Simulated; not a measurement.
# How long does PBE0 take for Sn5H2?

Sn5H2 has 7 atoms, and is taken here as neutral and with spin multiplicity 3, which need not be its ground state. A run at the PBE0-D4/def2-TZVP level (262 basis functions) needed 40 s, on 4 threads of an Arm Neoverse V2.

Neighbour distances: Sn–Sn 2.81 to 3.34 Å, Sn–H 1.94 to 2.05 Å. Single points, run with an electronic-structure code. Settings: def2-TZVP (262 functions); unrestricted; no search from other starts; core potential. Hardware for each run: 4 threads of an Arm Neoverse V2.
- PBE-D4 (started from an earlier run): 11 s; energy −1072.83852 hartree
- r²SCAN-D4 (started from an earlier run): 51 s; energy −1073.22614 hartree
- PBE0-D4: 40 s; energy −1072.86213 hartree

No ratio to PBE-D4 is drawn for r²SCAN-D4 or PBE0-D4, because of different settings or a start from an earlier run.

The PBE0-D4 run was launched with `dft run in.yaml --threads 4 --pin off --events-out ev --progress --plain --max-ram 4787MiB`.

Each time is the wall time of a single run on a shared host, where other jobs can slow it. The times of the program are those of a development build of December 2026. The results hold for the settings shown, and need not be converged.
